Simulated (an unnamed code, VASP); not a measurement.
# The cost of calculations on KBaI3

The system is a crystal of composition KBaI3. A run at the HSE06 level (5 atoms, 2×2×2 k mesh) took 4.1 min in VASP, with 1 MPI rank on an Intel Xeon.

Cell: 5 atoms, space group Pm-3m, edges of 6.719 Å, angles of 90°, 60.67 Å³ per atom. Single points, computed with VASP 6.6.1. Settings: plane waves to 520 eV with PAW (Ba_sv, I, K_sv); no spin polarisation.

| Method | k mesh | Gap (eV) | Pressure (GPa) | Wall time | Hardware | Notes |
| --- | --- | --- | --- | --- | --- | --- |
| PBE | 2×2×2 | 3.09 | 0.5 | 36 s | 1 MPI rank, Intel Xeon |  |
| r²SCAN | 4×4×4 | 3.76 | 0.1 | 6.8 min | 1 MPI rank, Intel Xeon Platinum 8259CL (Cascade Lake) | also fields on a grid |
| HSE06 | 2×2×2 | 4.02 | 0.3 | 4.1 min | 1 MPI rank, Intel Xeon | PRECFOCK = Fast |
| HSE06 | 3×3×3 | 4.14 | 0.1 | 16 min | 1 MPI rank, Intel Xeon Platinum 8481C (Sapphire Rapids) | PRECFOCK = Fast |

With matching settings and hardware, HSE06 (2×2×2 mesh) took about 6.8 times as long as PBE. No ratio to PBE is drawn for r²SCAN or HSE06 (3×3×3 mesh), since the runs differ in hardware and settings. From PBE to HSE06 (2×2×2 mesh) the gap goes from 3.09 to 4.02 eV. The times of r²SCAN, HSE06 (2×2×2 mesh) and HSE06 (3×3×3 mesh) include a first step with PBE, which took 90 s, 32 s and 59 s.

Starting cell: 5 atoms, space group Pm-3m, edges of 6.612 Å, angles of 90°, 57.81 Å³ per atom. Relaxation of cell and atoms, run with the unnamed code. Settings: plane waves to 500 eV with PAW; a 4×4×4 k mesh; no spin polarisation; r²SCAN+rVV10. Result: relaxed volume 58.98 Å³/atom, gap 3.63 eV.

Each step of the HSE06 (2×2×2 mesh) run was launched with `mpirun -np 1 vasp_std > vasp.out`.

Each time is the wall time of a single run on a host shared with other jobs, which makes it rough. Gaps are read on the k mesh, which can miss the band edges. The results hold for the settings shown, and need not be converged.
